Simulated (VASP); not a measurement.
How long does r²SCAN take for UCo2?

The system is a crystal of composition UCo2. A run at the r²SCAN level (6 atoms, 6×6×6 k mesh) needed 44 min in VASP, with 1 MPI rank on an Intel Xeon Platinum 8259CL (Cascade Lake).

Cell: 6 atoms, space group Fd-3m, edges of 4.934 Å, angles of 60°, 14.16 Å³ per atom. Single point with populations and fields on a grid, computed with VASP 6.6.1. Settings: plane waves to 600 eV with PAW (Co, U); a 9×9×9 k mesh; spin-polarised. PBE took 13 min with 1 MPI rank on an Intel Xeon Platinum 8488C (Sapphire Rapids). Result: no gap, pressure −5.0 GPa.

Another cell: 6 atoms, space group Fd-3m, edges of 4.960 Å, angles of 60°, 14.38 Å³ per atom. Single point with populations and fields on a grid, run with VASP 6.6.1. Settings: plane waves to 800 eV with PAW (Co, U); a 6×6×6 k mesh; spin-polarised. r²SCAN took 44 min with 1 MPI rank on an Intel Xeon Platinum 8259CL (Cascade Lake). Result: no gap, pressure −5.3 GPa, net moment 1.17 μB.

The time of r²SCAN includes a first step with PBE, which took 14 min.

Each step of the r²SCAN run was launched with:
    mpirun -np 1 vasp_std > vasp.out

Times are wall-clock times, each measured once on a host shared with other jobs, which makes it rough. Some runs may not have reached the lowest state. The results hold for the settings shown, and need not be converged.
